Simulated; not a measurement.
# How long does r²SCAN take for C4H4BrNO?

C4H4BrNO (SMILES Cc1conc1Br) has 11 atoms, and is taken here as neutral and with spin multiplicity 1. A run at the r²SCAN-D4/def2-SVP level (136 basis functions) took 1.4 s, on 4 threads of an Arm Neoverse V2. Every run below took under ten seconds.

Neighbour distances include: C–Br 1.86 Å, N–O 1.35 Å, C–O 1.34 Å, C–N 1.31 Å. Single points, computed with an electronic-structure code. Each one ran with 4 threads of an Arm Neoverse V2.
- r²SCAN-D4 (def2-SVP, 136 functions; no search from other starts): 1.4 s; energy −2858.22000 hartree
- HF (STO-3G, 52 functions): 0.20 s; energy −2824.16853 hartree

No cost ratio is given, since the runs differ in settings.

The r²SCAN-D4/def2-SVP run was launched with `dft run input.yaml --threads 4 --pin off --max-ram 7830MiB --events-out events.jsonl --progress --plain --runs-dir runs`.

Each time is the wall time of a single run on a host shared with other jobs, which makes it rough. The program was a development build of December 2026, and later builds may differ in speed. Unless noted, its times include a search for a lower state from other starts. The results hold for the settings shown, and need not be converged.
